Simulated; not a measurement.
Timings for C21H15O6Rh: PBE, RPA@PBE and more

C21H15O6Rh has 43 atoms, and is taken here as neutral and with spin multiplicity 3, which need not be its ground state. A run at the RPA@PBE/def2-SVP level (484 basis functions) finished in 20 s, on one NVIDIA H100 GPU and 2 threads of an AMD EPYC 7R13 (Zen 3), building on an earlier run. Every run below took under a minute.

Neighbour distances: Rh–O 1.98 to 2.01 Å, C–O 1.29 to 1.31 Å, C–C 1.37 to 1.47 Å, C–H 1.09 to 1.10 Å. Single points, run with an electronic-structure code. Settings: unrestricted; no search from other starts; core potential; started from an earlier run. Each run used one NVIDIA H100 GPU and 2 threads of an AMD EPYC 7R13 (Zen 3).

Method      Basis                      Energy (hartree)  Correlation energy (hartree)  Wall time  Notes
BLYP-D4     def2-TZVP (967 functions)  −1371.40306       –                             13 s       density fitting
PBE-D4      def2-TZVP (967 functions)  −1370.27200       –                             14 s       density fitting
r²SCAN-D4   def2-TZVP (967 functions)  −1371.05903       –                             19 s       density fitting
B3LYP-D4    def2-TZVP (967 functions)  −1371.77305       –                             14 s       density fitting
PBE0-D4     def2-TZVP (967 functions)  −1370.22302       –                             15 s       density fitting
r²SCAN0-D4  def2-TZVP (967 functions)  −1370.78956       –                             23 s       density fitting
MP2         def2-SVP (484 functions)   −1365.86680       −4.02566                      14 s       27 frozen orbitals
RPA@PBE     def2-SVP (484 functions)   −1367.88501       −6.44940                      20 s       27 frozen orbitals

No ratio to PBE-D4/def2-TZVP is drawn for the higher levels, because of different settings or a start from an earlier run. ⟨S²⟩ of the unrestricted determinant reaches 4.04, against 2.00 for a pure spin state. A busy host probably lengthened the run of MP2/def2-SVP.

The RPA@PBE/def2-SVP run was launched with:
    dft run in.yaml --threads 2 --pin off --events-out ev --progress --plain --max-ram 22528MiB --backend cuda --devices 0, --max-vram 18GiB

Each time is the wall time of a single run on a shared host, where other jobs can slow it. Other jobs may have used the GPU too. The times of the program are those of a development build of December 2026. Results belong to these settings; their convergence is not shown here.
